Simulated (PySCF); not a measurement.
# The cost of calculations on C3H2F3O

C3H2F3O (SMILES [O-]CC(F)=C(F)F) has 9 atoms, and is taken here with a charge of −1 and with spin multiplicity 1. A TDDFT calculation at the PBE0/def2-SVPD level (168 basis functions) finished in 24 s in PySCF, on 1 thread of an Intel Xeon Platinum 8488C (Sapphire Rapids). Every run below took under a minute.

Neighbour distances: C–F 1.35 to 1.36 Å, C–O 1.30 Å, C–C 1.33 to 1.55 Å, C–H 1.13 Å. TDDFT calculations with polarisability, run with PySCF 2.14.0 (with in-house routines). Settings: def2-SVPD (168 functions); density fitting. Each run used 1 thread of an Intel Xeon Platinum 8488C (Sapphire Rapids).
- KT3 (1 singlet; also fields on a grid): 20 s; lowest singlet excitation 2.64 eV, HOMO–LUMO gap 2.63 eV
- PBE0 (3 singlets and 2 triplets): 24 s; lowest singlet excitation 3.88 eV, HOMO–LUMO gap 4.79 eV

No cost ratio is given, since the runs differ in settings.

Times are wall-clock times, each measured once on a host shared with other jobs, which makes it rough. The results hold for the settings shown, and need not be converged.
